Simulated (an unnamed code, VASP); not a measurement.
# SrZn2S3: results and run times by method

The system is a crystal of composition SrZn2S3. A relaxation of cell and atoms at the r²SCAN+rVV10 level (6 atoms, 6×6×6 k mesh) took 2.8 min in the unnamed code, on 2 threads of an Arm Neoverse V2.

Starting cell: 6 atoms, space group Cmmm, edges of 8.173, 8.173 and 3.604 Å, angles of 90°, 90° and 146.8°, 21.94 Å³ per atom. Relaxation of cell and atoms, computed with the unnamed code. Settings: plane waves to 500 eV with PAW; a 6×6×6 k mesh; no spin polarisation. r²SCAN+rVV10 took 2.8 min on 2 threads of an Arm Neoverse V2. Result: relaxed volume 23.84 Å³/atom, no gap.

Starting cell: 6 atoms, space group Cmmm, edges of 7.586, 7.586 and 4.393 Å, angles of 90°, 90° and 142.1°, 25.88 Å³ per atom. Relaxation of cell and atoms, run with VASP 6.6.1. Settings: plane waves to 500 eV with PAW (S, Sr_sv, Zn); a 4×4×6 k mesh; no spin polarisation; PBEsol with 1 MPI rank on an Intel Xeon. Result: relaxed volume 22.64 Å³/atom, no gap.

The r²SCAN+rVV10 run was launched with `dft run input.yaml --threads 2 --pin off --max-ram 2211MiB --backend cpu --events-out ev --progress --plain --runs-dir out`.

Times are wall-clock times, each measured once on a shared host, where other jobs can slow it. The times of the unnamed code are those of a development build of December 2026. Results belong to these settings; their convergence is not shown here.
